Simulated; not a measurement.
# What PBE and BHLYP cost for BH4SeS

BH4SeS has 7 atoms, and is taken here with a charge of +1 and with spin multiplicity 1. A geometry optimisation at the BHLYP-D4/def2-SVP level (84 basis functions) finished in 31 s, on 2 threads of an Arm Neoverse V2. Every run below took under a minute.

Neighbour distances at the start include: Se–S 2.34 Å, B–Se 1.85 Å, Se–H 1.53 Å, S–H 1.35 Å. Geometry optimisation, run with an electronic-structure code. Settings: def2-SVP (84 functions). BHLYP-D4 took 31 s on 2 threads of an Arm Neoverse V2. Result: energy −2826.26857 hartree.

Neighbour distances at the start include: Se–S 2.25 Å, B–Se 1.92 Å, Se–H 1.51 Å, S–H 1.35 Å. Geometry optimisation, run with an electronic-structure code. Settings: def2-SVP (84 functions). PBE-D4 took 35 s on 2 threads of an Arm Neoverse V1. Result: energy −2825.68579 hartree.

The BHLYP-D4 run was launched with `dft run input.yaml --threads 2 --pin off --max-ram 3072MiB --backend cpu --events-out ev --progress --plain --runs-dir out`.

Times are wall-clock times, each measured once on a host shared with other jobs, which makes it rough. The times of the program are those of a development build of December 2026. Unless noted, its times include a search for a lower state from other starts. The results hold for the settings shown, and need not be converged.
